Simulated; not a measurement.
# What HF and r²SCAN cost for GaBSnH2Se

GaBSnH2Se has 6 atoms, and is taken here as neutral and with spin multiplicity 1. A run at the r²SCAN-D4/def2-SVP level (114 basis functions) needed 2.6 s, on 2 threads of an Arm Neoverse V1. Every run below took under ten seconds.

Neighbour distances: B–Sn 2.30 Å, B–Se 1.73 Å, Sn–H 1.94 Å. No bond of normal length joins BSnH2Se and Ga, which come within 2.47 Å. Single points, computed with an electronic-structure code. Each one ran with 2 threads of an Arm Neoverse V1.

| Method | Basis | Energy (hartree) | Wall time | Notes |
| --- | --- | --- | --- | --- |
| r²SCAN-D4 | def2-SVP (114 functions) | −4566.23956 | 2.6 s | no search from other starts; core potential |
| HF | STO-3G (70 functions) | −10263.11300 | 6.0 s |  |

No cost ratio is given, since the runs differ in settings.

The r²SCAN-D4/def2-SVP run was launched with `dft run input.yaml --threads 2 --pin off --max-ram 4350MiB --events-out events.jsonl --progress --plain --runs-dir runs`.

Each time is the wall time of a single run on a shared host, where other jobs can slow it. The program was a development build of December 2026, and later builds may differ in speed. Unless noted, its times include a search for a lower state from other starts. Results belong to these settings; their convergence is not shown here.
